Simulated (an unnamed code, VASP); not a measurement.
CaAgI3: results and run times by method

The system is a crystal of composition CaAgI3. A relaxation of cell and atoms at the r²SCAN+rVV10 level (10 atoms, 4×4×4 k mesh) took 5.8 min in the unnamed code, on 2 threads of an AMD EPYC 7R13 (Zen 3).

Starting cell: 10 atoms, space group R3c, edges of 8.232 Å, angles of 54.7°, 34.60 Å³ per atom. Relaxation of cell and atoms, computed with the unnamed code. Settings: plane waves to 500 eV with PAW; a 4×4×4 k mesh; no spin polarisation. r²SCAN+rVV10 took 5.8 min on 2 threads of an AMD EPYC 7R13 (Zen 3). Result: relaxed volume 35.56 Å³/atom, gap 2.57 eV.

The cell is the same as at the start above. Single point with forces and stress, run with VASP 6.6.1. Settings: plane waves to 500 eV with PAW (Ag, Ca_sv, I); a 4×4×4 k mesh; no spin polarisation; PBEsol. Result: gap 1.89 eV, pressure 0.0 GPa, largest force 0.009 eV/Å.

The r²SCAN+rVV10 run was launched with:
    dft run input.yaml --threads 2 --pin off --max-ram 29491MiB --backend cpu --events-out ev --progress --plain --runs-dir out

Each time is the wall time of a single run on a shared host, where other jobs can slow it. The times of the unnamed code are those of a development build of December 2026. Gaps are read on the k mesh, which can miss the band edges. Results belong to these settings; their convergence is not shown here.
